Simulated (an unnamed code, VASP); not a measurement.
The cost of calculations on LiAl3

The system is a crystal of composition LiAl3. A relaxation of cell and atoms at the r²SCAN level (4 atoms, 8×8×4 k mesh) took 34 s in the unnamed code, on 1 thread of a virtual AMD Turin (Zen 5).

Starting cell: 4 atoms, space group P4/mmm, edges of 2.759, 2.759 and 7.551 Å, angles of 90°, 14.37 Å³ per atom. Relaxation of cell and atoms, computed with the unnamed code. Settings: plane waves to 500 eV with PAW; an 8×8×4 k mesh; no spin polarisation. r²SCAN took 34 s on 1 thread of a virtual AMD Turin (Zen 5). Result: relaxed volume 16.46 Å³/atom, no gap.

Starting cell: 4 atoms, space group P4/mmm, edges of 2.765, 2.765 and 7.562 Å, angles of 90°, 14.45 Å³ per atom. Relaxation of cell and atoms, run with VASP 6.6.1. Settings: plane waves to 750 eV with PAW (Al, Li_sv); an 8×8×4 k mesh; no spin polarisation; PBEsol with 1 MPI rank on an Intel Xeon Platinum 8375C (Ice Lake). Result: relaxed volume 16.49 Å³/atom, no gap.

The r²SCAN run was launched with:
    dft run input.yaml --threads 1 --pin off --max-ram 2560MiB --backend cpu --events-out ev --progress --plain --runs-dir out

Times are wall-clock times, each measured once on a host shared with other jobs, which makes it rough. The unnamed code was a development build of December 2026, and later builds may differ in speed. Results belong to these settings; their convergence is not shown here.
